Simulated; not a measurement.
# NiO at 2 levels of theory: results, times and hardware

The system is a crystal of composition NiO. A run at the r²SCAN level (4 atoms, 16×16×10 k mesh) needed 2.0 min, on 1 thread of an Intel Xeon at 2.7 GHz.

Cell: 4 atoms, space group P4_2/mmc, edges of 2.830, 2.830 and 5.010 Å, angles of 90°, 10.03 Å³ per atom. Single points with forces, stress, bands on a path, DOS, Bader charges, populations and fields on a grid, computed with an electronic-structure code. Settings: a 16×16×10 k mesh; no spin polarisation. Each one ran with 1 thread of an Intel Xeon at 2.7 GHz.

| Method | Basis | Gap (eV) | Pressure (GPa) | Wall time |
| --- | --- | --- | --- | --- |
| PBE | PAW, 420 eV | none | 0.0 | 63 s |
| r²SCAN | PAW, 500 eV | none | −7.8 | 2.0 min |

No ratio is drawn from the two times, since the runs differ in settings.

The r²SCAN run was launched with `dft run input.yaml --threads 1 --pin off --max-ram 2560MiB --backend cpu --events-out ev --progress --plain --runs-dir out`.

Times are wall-clock times, each measured once on a host shared with other jobs, which makes it rough. The times of the program are those of a development build of December 2026. The results hold for the settings shown, and need not be converged.
